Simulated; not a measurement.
# What r²SCAN and CCSD(T) cost for C6H5BO

C6H5BO (SMILES Bc1coc(C#C)c1) has 13 atoms, and is taken here as neutral and with spin multiplicity 1. A run at the CCSD(T)/def2-SVP level (137 basis functions) needed 68 s, on 2 threads of an Intel Xeon at 2.5 GHz (Skylake/Cascade Lake). Every run below took under five minutes.

Neighbour distances include: C–O 1.33 to 1.38 Å, C–C 1.21 to 1.44 Å, B–C 1.53 Å, C–H 1.07 to 1.09 Å. Single points, run with an electronic-structure code. Each run used 2 threads of an Intel Xeon at 2.5 GHz (Skylake/Cascade Lake).
- MP2 (def2-TZVPP, 318 functions; 8 frozen orbitals): 33 s; energy −330.93342 hartree, correlation energy −1.24957 hartree
- CCSD(T) (def2-SVP, 137 functions; 8 frozen orbitals): 68 s; energy −330.42564 hartree, correlation energy −1.11266 hartree

No ratio is drawn from the two times, since the runs differ in settings.

Another geometry was used too. Neighbour distances include: C–O 1.33 to 1.36 Å, C–C 1.20 to 1.43 Å, B–C 1.53 Å, C–H 1.05 to 1.07 Å. Single point, computed with an electronic-structure code. Settings: def2-SVP (137 functions); no search from other starts. r²SCAN-D4 took 9.4 s on 2 threads of an Intel Xeon at 2.5 GHz (Skylake/Cascade Lake). Result: energy −331.17131 hartree, HOMO–LUMO gap 3.47 eV.

The CCSD(T)/def2-SVP run was launched with `dft run input.yaml --threads 2 --pin off --max-ram 5220MiB --events-out events.jsonl --progress --plain --runs-dir runs`.

Times are wall-clock times, each measured once on a host shared with other jobs, which makes it rough. The program was a development build of December 2026, and later builds may differ in speed. Unless noted, its times include a search for a lower state from other starts. Results belong to these settings; their convergence is not shown here.
